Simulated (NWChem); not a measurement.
# What HF and CCSD cost for B2HCl2F

B2HCl2F (SMILES FBB(Cl)Cl) has 6 atoms, and is taken here as neutral and with spin multiplicity 1. A run at the CCSD/pcseg-1 level (83 basis functions) took 77 s in NWChem, on 1 thread of an Intel Xeon Platinum 8488C (Sapphire Rapids). Every run below took under five minutes.

Neighbour distances: B–Cl 1.72 Å, B–F 1.31 Å, B–B 1.69 Å, B–H 1.18 Å. Single points, run with NWChem 7.3.0.
- HF (def2-SVP, 83 functions; also forces): 11 s on 1 thread of an Intel Xeon Platinum 8488C (Sapphire Rapids); energy −1068.10001 hartree, HOMO–LUMO gap 13.86 eV, dipole 0.69 D
- B3LYP (6-31G*, 85 functions; Cartesian functions; also forces): 36 s on 1 thread of an Intel Xeon Platinum 8375C (Ice Lake); energy −1070.64929 hartree, HOMO–LUMO gap 6.15 eV, dipole 0.42 D
- PBE0 (def2-SVP, 83 functions; also forces): 18 s on 1 thread of an Intel Xeon Platinum 8488C (Sapphire Rapids); energy −1069.78406 hartree, HOMO–LUMO gap 6.62 eV, dipole 0.44 D
- MP2 (def2-SVP, 83 functions; 13 frozen orbitals; also forces): 15 s on 1 thread of an Intel Xeon 6975P-C (Granite Rapids); energy −1068.70577 hartree, correlation energy −0.60576 hartree
- CCSD (pcseg-1, 83 functions; 13 frozen orbitals): 77 s on 1 thread of an Intel Xeon Platinum 8488C (Sapphire Rapids); energy −1069.02460 hartree, correlation energy −0.62998 hartree

No ratio to HF/def2-SVP is drawn for the higher levels, since the runs differ in hardware or settings.

The CCSD/pcseg-1 run was launched with `nwchem work.nw > work.out`.

Times are wall-clock times, each measured once on a host shared with other jobs, which makes it rough. Results belong to these settings; their convergence is not shown here.
